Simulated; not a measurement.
# HfCl3 at 8 levels of theory: results, times and hardware

HfCl3 has 4 atoms, and is taken here with a charge of +1 and with spin multiplicity 5, which need not be its ground state. A run at the RPA@PBE/def2-SVP level (86 basis functions) took 2.0 min, on 1 thread of an AMD EPYC 7R13 (Zen 3). Every run below took under ten minutes.

Neighbour distances: Hf–Cl 2.34 to 2.54 Å. Single points, run with an electronic-structure code. Settings: def2-SVP (86 functions); unrestricted; core potential. Hardware for each run: 1 thread of an AMD EPYC 7R13 (Zen 3).

| Method | Energy (hartree) | Correlation energy (hartree) | Wall time | Notes |
| --- | --- | --- | --- | --- |
| PBE | −1427.28555 | – | 79 s |  |
| r²SCAN | −1427.76381 | – | 4.1 min | also forces |
| HF | −1425.22758 | – | 37 s |  |
| B3LYP | −1427.87283 | – | 2.5 min |  |
| BHLYP | −1427.69753 | – | 5.7 min |  |
| PBE0 | −1427.34331 | – | 3.2 min | also forces |
| B2PLYP | −1427.18066 | – | 5.4 min | 19 frozen orbitals |
| RPA@PBE | −1425.96363 | −0.83322 | 2.0 min | 19 frozen orbitals |

No ratio to PBE is drawn for the higher levels, because of different settings or searches for a lower state.

The RPA@PBE run was launched with `dft run in.yaml --threads 1 --pin off --events-out ev --progress --plain --max-ram 2816MiB --backend cpu`.

Times are wall-clock times, each measured once on a host shared with other jobs, which makes it rough. The times of the program are those of a development build of December 2026. Unless noted, its times include a search for a lower state from other starts. The results hold for the settings shown, and need not be converged.
